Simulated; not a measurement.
# What PBE and CCSD(T) cost for CH4Si3

CH4Si3 has 8 atoms, and is taken here as neutral and with spin multiplicity 1. A run at the CCSD(T)/def2-TZVPP level (213 basis functions) needed 81 s, on 2 threads of an Intel Xeon Platinum 8259CL (Cascade Lake). Every run below took under five minutes.

Neighbour distances: Si–Si 2.27 to 2.50 Å, Si–C 1.76 to 1.77 Å, Si–H 1.51 to 1.76 Å, C–H 1.08 Å. Single points, computed with an electronic-structure code. Settings: def2-TZVPP (213 functions). Each run used 2 threads of an Intel Xeon Platinum 8259CL (Cascade Lake).
- PBE-D4: 4.6 s; energy −908.43244 hartree
- r²SCAN-D4: 8.5 s; energy −908.81257 hartree
- B3LYP-D4: 7.0 s; energy −908.99054 hartree
- PBE0-D4: 7.5 s; energy −908.50776 hartree, HOMO–LUMO gap 3.86 eV
- ωB97M-V: 18 s; energy −908.83225 hartree
- CCSD(T) (16 frozen orbitals): 81 s; energy −907.47965 hartree, correlation energy −0.58341 hartree

On like hardware and at like settings, r²SCAN-D4 took about 1.8 times as long as PBE-D4, ωB97M-V about 3.8 times and CCSD(T) about 18 times.

The CCSD(T) run was launched with `dft run in.yaml --threads 2 --pin off --events-out ev --progress --plain --max-ram 4352MiB`.

Each time is the wall time of a single run on a shared host, where other jobs can slow it. The times of the program are those of a development build of December 2026. Unless noted, its times include a search for a lower state from other starts. The results hold for the settings shown, and need not be converged.
